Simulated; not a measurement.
# Timings for C4H8Ge: PBE, PBE0 and more

C4H8Ge has 13 atoms, and is taken here with a charge of +1 and with spin multiplicity 2. A run at the PBE0-D4/def2-TZVP level (220 basis functions) finished in 13 s, on 2 threads of an AMD EPYC 7R13 (Zen 3). Every run below took under a minute.

Neighbour distances: Ge–C 1.96 Å, C–C 1.35 Å, Ge–H 1.56 Å, C–H 1.10 to 1.11 Å. Single points, run with an electronic-structure code. Settings: def2-TZVP (220 functions); unrestricted; no search from other starts. Each one ran with 2 threads of an AMD EPYC 7R13 (Zen 3).
- PBE-D4 (started from an earlier run): 5.5 s; energy −2233.36906 hartree
- HF (started from an earlier run): 17 s; energy −2231.18348 hartree
- PBE0-D4: 13 s; energy −2233.43382 hartree

No ratio to PBE-D4 is drawn for PBE0-D4, since the runs differ in settings.

The PBE0-D4 run was launched with `dft run in.yaml --threads 2 --pin off --events-out ev --progress --plain --max-ram 32768MiB --backend cpu`.

Each time is the wall time of a single run on a host shared with other jobs, which makes it rough. The times of the program are those of a development build of December 2026. Results belong to these settings; their convergence is not shown here.
